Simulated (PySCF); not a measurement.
# CeOF at 2 levels of theory: results, times and hardware

CeOF has 3 atoms, and is taken here with a charge of +1 and with spin multiplicity 1. A run at the TPSSh level (106 basis functions) finished in 5.0 s in PySCF, on 2 threads of an Intel Xeon Platinum 8559C (Emerald Rapids), building on an earlier run. Every run below took under ten seconds.

Neighbour distances: Ce–F 1.96 Å, Ce–O 1.71 Å. Single points with forces, computed with PySCF 2.14.0. Settings: Ce def2-SVP with ECP28, O def2-SVP, F def2-SVP (106 functions); density fitting; started from an earlier run. Each run used 2 threads of an Intel Xeon Platinum 8559C (Emerald Rapids).
- revPBE: 4.9 s; energy −649.86409 hartree, HOMO–LUMO gap 2.18 eV
- TPSSh: 5.0 s; energy −649.69318 hartree, HOMO–LUMO gap 3.95 eV

No cost ratio is given, because of a start from an earlier run.

The TPSSh run was launched with `OMP_NUM_THREADS=2 python run.py`.

Each time is the wall time of a single run on a host shared with other jobs, which makes it rough. Results belong to these settings; their convergence is not shown here.
